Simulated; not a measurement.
# Timings for C3H11NSi: r²SCAN, CCSD(T) and more

C3H11NSi (SMILES CC[SiH](C)N) has 16 atoms, and is taken here as neutral and with spin multiplicity 1. A run at the CCSD(T)/def2-SVP level (129 basis functions) took 44 s, on 2 threads of an AMD EPYC (Zen 3).

Neighbour distances include: Si–N 1.75 Å, Si–C 1.88 to 1.89 Å, C–C 1.53 Å, Si–H 1.51 Å. Single points, computed with an electronic-structure code. Each run used 2 threads of an AMD EPYC (Zen 3).

| Method | Basis | Energy (hartree) | Correlation energy (hartree) | Wall time | Notes |
| --- | --- | --- | --- | --- | --- |
| MP2 | def2-TZVPP (320 functions) | −464.39993 | −0.87941 | 24 s | 9 frozen orbitals |
| CCSD(T) | def2-SVP (129 functions) | −464.01960 | −0.80281 | 44 s | 9 frozen orbitals |

No ratio is drawn from the two times, since the runs differ in settings.

Another geometry was used too. Neighbour distances include: Si–N 1.73 Å, Si–C 1.90 to 1.91 Å, C–C 1.53 Å, Si–H 1.47 Å. Single point, computed with an electronic-structure code. Settings: def2-SVP (129 functions); no search from other starts. r²SCAN-D4 took 5.7 s on 2 threads of an AMD EPYC (Zen 3). Result: energy −464.86850 hartree, HOMO–LUMO gap 6.86 eV.

The CCSD(T)/def2-SVP run was launched with `dft run input.yaml --threads 2 --pin off --max-ram 5220MiB --events-out events.jsonl --progress --plain --runs-dir runs`.

Each time is the wall time of a single run on a shared host, where other jobs can slow it. The program was a development build of December 2026, and later builds may differ in speed. Unless noted, its times include a search for a lower state from other starts. The results hold for the settings shown, and need not be converged.
